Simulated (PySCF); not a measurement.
Timings for C2H2ClN3: KT2 and PBE0

C2H2ClN3 (SMILES Clc1cnn[nH]1) has 8 atoms, and is taken here as neutral and with spin multiplicity 1. An NMR calculation at the PBE0/pcSseg-1 level (119 basis functions) finished in 5.9 s in PySCF, on 1 thread of an AMD EPYC 7R43 (Zen 3). Every run below took under a minute.

Neighbour distances include: C–Cl 1.70 Å, N–N 1.29 to 1.33 Å, C–N 1.35 to 1.36 Å, C–C 1.38 Å. NMR calculations, run with PySCF 2.14.0 (with in-house routines). Settings: density fitting. Each run used 1 thread of an AMD EPYC 7R43 (Zen 3).

Method  Basis                     Mean C shielding (ppm)  Mean H shielding (ppm)  HOMO–LUMO gap (eV)  Wall time  Notes
KT2     pcSseg-2 (251 functions)  55.8                    22.23                   5.13                35 s
PBE0    pcSseg-1 (119 functions)  49.1                    21.77                   7.26                5.9 s      continuum solvent, tetrahydrofuran

No ratio is drawn from the two times, since the runs differ in settings.

Times are wall-clock times, each measured once on a shared host, where other jobs can slow it. Results belong to these settings; their convergence is not shown here.
